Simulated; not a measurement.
# The cost of calculations on CH6N2S

CH6N2S (SMILES NC(N)S) has 10 atoms, and is taken here as neutral and with spin multiplicity 1. A run at the CCSD(T)/def2-TZVPP level (219 basis functions) needed 1.8 min, on 2 threads of an Arm Neoverse V1. Every run below took under five minutes.

Neighbour distances include: C–S 1.85 Å, C–N 1.44 Å, S–H 1.34 Å, N–H 1.01 Å. Single points, run with an electronic-structure code. Each one ran with 2 threads of an Arm Neoverse V1.

| Method | Basis | Energy (hartree) | Correlation energy (hartree) | HOMO–LUMO gap (eV) | Dipole (D) | Wall time | Notes |
| --- | --- | --- | --- | --- | --- | --- | --- |
| LDA | def2-TZVPP (219 functions) | −546.83278 | – | 4.80 | – | 1.7 s |  |
| revPBE-D4 | def2-TZVPP (219 functions) | −549.38758 | – | 4.91 | – | 2.8 s |  |
| B97M-V | def2-TZVPP (219 functions) | −549.35995 | – | 5.46 | – | 11 s |  |
| r²SCAN-D4 | def2-TZVPP (219 functions) | −549.36944 | – | 5.53 | 2.36 | 6.5 s | also forces |
| HSE06-D4 | def2-TZVPP (219 functions) | −549.15840 | – | 6.31 | – | 4.0 s |  |
| PBE0-D4 | def2-TZVPP (219 functions) | −549.17436 | – | 7.09 | – | 3.5 s |  |
| r²SCANh-D4 | def2-TZVPP (219 functions) | −549.35994 | – | 6.35 | – | 6.0 s |  |
| B2PLYP | def2-TZVPP (219 functions) | −549.22854 | – | – | – | 7.0 s | 8 frozen orbitals |
| MP2 | def2-QZVPP (421 functions) | −548.71478 | −0.84219 | – | – | 26 s | 8 frozen orbitals |
| RPA@PBE | def2-TZVPP (219 functions) | −549.08507 | −1.27623 | – | – | 6.5 s | 8 frozen orbitals |
| CCSD(T) | def2-TZVPP (219 functions) | −548.71075 | −0.85697 | – | – | 1.8 min | 8 frozen orbitals |

At the same numerical settings on the same kind of machine, B2PLYP/def2-TZVPP took about 4.1 times as long as LDA/def2-TZVPP, RPA@PBE/def2-TZVPP about 3.8 times and CCSD(T)/def2-TZVPP about 63 times. No ratio to LDA/def2-TZVPP is drawn for r²SCAN-D4/def2-TZVPP or MP2/def2-QZVPP, since the runs differ in settings.

The CCSD(T)/def2-TZVPP run was launched with `dft run in.yaml --threads 2 --pin off --events-out ev --progress --plain --max-ram 4352MiB`.

Times are wall-clock times, each measured once on a shared host, where other jobs can slow it. The program was a development build of December 2026, and later builds may differ in speed. Unless noted, its times include a search for a lower state from other starts. The results hold for the settings shown, and need not be converged.
